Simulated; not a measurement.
# What r²SCAN and HSE06 cost for GaSi46C48

The system is a supercell of composition GaSi46C48 with a charge of −1 per cell. A run at the HSE06 level (95 atoms, 1×1×1 shifted k mesh) finished in 52 s, on one NVIDIA H100 GPU and 4 threads of an AMD EPYC 7R13 (Zen 3).

Cell: 95 atoms, edges of 9.234, 10.663 and 10.076 Å, angles of 90°, 10.44 Å³ per atom. Single point with forces, populations and analysis of states, computed with an electronic-structure code. Settings: plane waves to 420 eV with PAW; a 1×1×1 shifted k mesh; no spin polarisation; symmetry off. HSE06 took 52 s on one NVIDIA H100 GPU and 4 threads of an AMD EPYC 7R13 (Zen 3). Result: largest force 0.207 eV/Å.

At one k point in this cell, the results of HSE06 may be off. A busy host probably lengthened the run of HSE06.

Cell: 95 atoms, edges of 9.234, 10.663 and 10.076 Å, angles of 90°, 10.44 Å³ per atom. Its atoms' positions may differ from those above. Single point with forces, populations and analysis of states, computed with an electronic-structure code. Settings: plane waves to 500 eV with PAW; a 1×1×1 shifted k mesh; no spin polarisation; symmetry off. r²SCAN took 14 s on one NVIDIA H100 GPU and 2 threads of an AMD EPYC 7R13 (Zen 3). Result: gap 0.15 eV, largest force 0.093 eV/Å.

The HSE06 run was launched with `dft run in.yaml --threads 4 --pin off --max-ram 42750MiB --runs-dir r --events-out ev --progress --plain --backend cuda --devices 0, --max-vram 37GiB`.

Each time is the wall time of a single run on a host shared with other jobs, which makes it rough. Other jobs may have used the GPU too. The times of the program are those of a development build of December 2026. Gaps lie between the cell's highest filled and lowest empty level on the k mesh. Results belong to these settings; their convergence is not shown here.
